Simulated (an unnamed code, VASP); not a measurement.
# CrTeS: results and run times by method

The system is a slab of composition CrTeS. A run at the HSE06 level (3 atoms, 6×6×1 k mesh) needed 2.5 min in the unnamed code, on 4 threads of an Arm Neoverse V2.

Cell: 3 atoms, edges of 3.322, 3.322 and 30.082 Å, angles of 90°, 90° and 120°. Single points, computed with the unnamed code. Settings: no spin polarisation.

| Method | Basis | k mesh | Gap (eV) | Largest force (eV/Å) | Wall time | Hardware | Notes |
| --- | --- | --- | --- | --- | --- | --- | --- |
| PBE | PAW, 420 eV | 12×12×1 | none | 0.217 | 5.9 s | 4 threads, Arm Neoverse V2 | also forces, stress, bands on a path and fields on a grid |
| r²SCAN | PAW, 500 eV | 6×6×1 | none | 0.129 | 8.2 s | 4 threads, Arm Neoverse N1 | also forces and stress |
| r²SCAN | PAW, 500 eV | 9×9×1 | none | – | 19 s | 1 × NVIDIA H100 + 2 threads, AMD EPYC 7R13 (Zen 3) | also bands on a path and Wannier functions |
| HSE06 | PAW, 420 eV | 6×6×1 | none | 0.306 | 2.5 min | 4 threads, Arm Neoverse V2 | also forces, stress and bands on a path |
| PBE0 | PAW, 420 eV | 6×6×1 | none | 0.339 | 2.4 min | 4 threads, Arm Neoverse V2 | also forces, stress and fields on a grid |

No ratio to PBE is drawn for the higher levels, since the runs differ in hardware or settings.

The starting cell is the same as above. Relaxation of the atoms and part of the cell, computed with the unnamed code. Settings: plane waves to 420 eV with PAW; a 6×6×1 k mesh; no spin polarisation. HSE06 took 7.0 min on 4 threads of an Arm Neoverse V2. Result: no gap.

Another structure of this composition, at the start: 3 atoms, edges of 3.298, 3.298 and 30.082 Å, angles of 90°, 90° and 120°. Relaxations of the atoms and part of the cell, computed with the unnamed code. Settings: a 12×12×1 k mesh; no spin polarisation. Each one ran with 4 threads of an Arm Neoverse V2.

| Method | Basis | Gap (eV) | Wall time | Notes |
| --- | --- | --- | --- | --- |
| LDA | PAW, 420 eV | 0.19 | 18 s | also fields on a grid |
| r²SCAN | PAW, 500 eV | none | 85 s |  |

No ratio is drawn from the two times, since the runs differ in settings.

Another structure of this composition: 3 atoms, edges of 3.272, 3.272 and 30.550 Å, angles of 90°, 90° and 120°. Single points with forces, stress and fields on a grid, computed with VASP 6.6.1. Settings: a 6×6×1 k mesh; no spin polarisation.

| Method | Basis | Gap (eV) | Largest force (eV/Å) | Hardware |
| --- | --- | --- | --- | --- |
| PBE | PAW (Cr_pv, S, Te), 400 eV | 0.22 | 0.271 | 1 MPI rank, Intel Xeon (Emerald Rapids) |
| r²SCAN | PAW (Cr_pv, S, Te), 440 eV | 0.24 | 0.013 | 1 MPI rank, AMD EPYC (Zen 5) |
| PBE0 | PAW (Cr_pv, S, Te), 520 eV | 1.34 | 0.511 | 1 MPI rank, Intel Xeon (Emerald Rapids) |

The HSE06 (single point) run was launched with `dft run input.yaml --threads 4 --pin off --max-ram 5529MiB --backend cpu --events-out ev --progress --plain --runs-dir out`.

Times are wall-clock times, each measured once on a shared host, where other jobs can slow it. Other jobs may have used the GPU too. The unnamed code was a development build of December 2026, and later builds may differ in speed. Gaps lie between the cell's highest filled and lowest empty level on the k mesh. Results belong to these settings; their convergence is not shown here.
